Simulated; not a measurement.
# How long does HSE06 take for Hf33O63?

The system is a supercell of composition Hf33O63 with a charge of −1 per cell. A run at the HSE06 level (96 atoms, 1×1×1 shifted k mesh) needed 3.1 min, on one NVIDIA GB300 GPU and 8 threads of an Arm Neoverse V2. Every run below took under five minutes.

Cell: 96 atoms, edges of 10.192, 10.353 and 10.541 Å, angles of 90°, 99.6° and 90°, 11.42 Å³ per atom. Single points with forces, populations and analysis of states, computed with an electronic-structure code. Settings: a 1×1×1 shifted k mesh; spin-polarised; symmetry off.

| Method | Basis | Gap (eV) | Largest force (eV/Å) | Net moment (μB) | Wall time | Hardware |
| --- | --- | --- | --- | --- | --- | --- |
| PBE | PAW, 420 eV | 0.22 | 0.274 | 1.00 | 30 s | 1 × NVIDIA H100 + 4 threads, AMD EPYC 7R13 (Zen 3) |
| r²SCAN | PAW, 500 eV | 0.36 | 0.520 | 1.00 | 42 s | 1 × NVIDIA H100 + 4 threads, AMD EPYC 7R13 (Zen 3) |
| HSE06 | PAW, 420 eV | 0.74 | 0.655 | 1.00 | 3.1 min | 1 × NVIDIA GB300 + 8 threads, Arm Neoverse V2 |

No ratio to PBE is drawn for r²SCAN or HSE06, since the runs differ in hardware or settings. From PBE to HSE06 the gap goes from 0.22 to 0.74 eV.

The HSE06 run was launched with `dft run in.yaml --threads 8 --pin off --max-ram 118750MiB --runs-dir r --events-out ev --progress --plain --backend cuda --devices 0,`.

Each time is the wall time of a single run on a host shared with other jobs, which makes it rough. Other jobs may have used the GPU too. The times of the program are those of a development build of December 2026. With spin, its times can include a search for a lower state. Gaps lie between the cell's highest filled and lowest empty level on the k mesh. Results belong to these settings; their convergence is not shown here.
